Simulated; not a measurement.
CH3LiS: results and run times by method

CH3LiS has 6 atoms, and is taken here as neutral and with spin multiplicity 1. A run at the CCSD(T)/def2-TZVPP level (134 basis functions) needed 11 s, on 2 threads of an Arm Neoverse V1. Every run below took under a minute.

Neighbour distances: C–S 1.65 Å, Li–C 1.88 Å, S–H 1.40 Å, C–H 1.09 Å. Single points, computed with an electronic-structure code. Settings: def2-TZVPP (134 functions). Each one ran with 2 threads of an Arm Neoverse V1.

Method     Energy (hartree)  Correlation energy (hartree)  HOMO–LUMO gap (eV)  Wall time  Notes
PBE-D4     −445.29135        –                             –                   1.4 s
r²SCAN-D4  −445.47845        –                             –                   3.2 s
B3LYP-D4   −445.56894        –                             –                   2.0 s
PBE0-D4    −445.32765        –                             3.33                1.9 s
ωB97M-V    −445.47315        –                             –                   6.5 s
CCSD(T)    −444.94951        −0.46621                      –                   11 s       6 frozen orbitals

With matching settings and hardware, r²SCAN-D4 took about 2.2 times as long as PBE-D4, ωB97M-V about 4.6 times and CCSD(T) about 7.5 times.

The CCSD(T) run was launched with:
    dft run in.yaml --threads 2 --pin off --events-out ev --progress --plain --max-ram 4352MiB

Times are wall-clock times, each measured once on a shared host, where other jobs can slow it. The program was a development build of December 2026, and later builds may differ in speed. Unless noted, its times include a search for a lower state from other starts. The results hold for the settings shown, and need not be converged.
